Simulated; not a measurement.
# Timings for ZnAlSiH2: MP2 and CCSD(T)

ZnAlSiH2 (SMILES [AlH2][Si][Zn]) has 5 atoms, and is taken here as neutral and with spin multiplicity 2. A run at the CCSD(T)/def2-SVP level (77 basis functions) needed 51 s, on 1 thread of an AMD EPYC 7R43 (Zen 3). Every run below took under five minutes.

Neighbour distances: Zn–Si 2.43 Å, Al–Si 2.50 Å, Al–H 1.61 Å. Single points, run with an electronic-structure code. Settings: unrestricted. Hardware for each run: 1 thread of an AMD EPYC 7R43 (Zen 3).

| Method | Basis | Energy (hartree) | Correlation energy (hartree) | Wall time | Notes |
| --- | --- | --- | --- | --- | --- |
| MP2 | def2-TZVPP (176 functions) | −2310.74050 | −0.98211 | 2.0 min | 15 frozen orbitals |
| CCSD(T) | def2-SVP (77 functions) | −2309.84974 | −0.52202 | 51 s | 15 frozen orbitals |

No ratio is drawn from the two times, since the runs differ in settings. ⟨S²⟩ of the unrestricted determinant reaches 1.29, against 0.75 for a pure spin state. The T1 diagnostic reaches 0.048, so coupled cluster is less dependable here than usual.

The CCSD(T)/def2-SVP run was launched with `dft run input.yaml --threads 1 --pin off --max-ram 2610MiB --events-out events.jsonl --progress --plain --runs-dir runs`.

Each time is the wall time of a single run on a host shared with other jobs, which makes it rough. The program was a development build of December 2026, and later builds may differ in speed. Unless noted, its times include a search for a lower state from other starts. The results hold for the settings shown, and need not be converged.
